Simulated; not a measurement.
# TaS: results and run times by method

The system is a crystal of composition TaS. A run at the r²SCAN level (2 atoms, 12×12×12 k mesh) finished in 11 s, on 2 threads of an Arm Neoverse V2. Every run below took under a minute.

Cell: 2 atoms, space group Fm-3m, edges of 3.557 Å, angles of 60°, 15.91 Å³ per atom. Single points with forces and stress, computed with an electronic-structure code. Settings: a 12×12×12 k mesh. Each run used 2 threads of an Arm Neoverse V2.

| Method | Basis | Gap (eV) | Pressure (GPa) | Wall time | Notes |
| --- | --- | --- | --- | --- | --- |
| PBE | PAW, 420 eV | none | 0.0 | 0.90 s | no spin polarisation |
| r²SCAN | PAW, 500 eV | none | −2.3 | 11 s | spin-polarised; also populations and fields on a grid |

No cost ratio is given, since the runs differ in settings.

The r²SCAN run was launched with `dft run input.yaml --threads 2 --pin off --max-ram 2662MiB --backend cpu --events-out ev --progress --plain --runs-dir out`.

Times are wall-clock times, each measured once on a host shared with other jobs, which makes it rough. The times of the program are those of a development build of December 2026. With spin, its times can include a search for a lower state. Some runs may not have reached the lowest state. The results hold for the settings shown, and need not be converged.
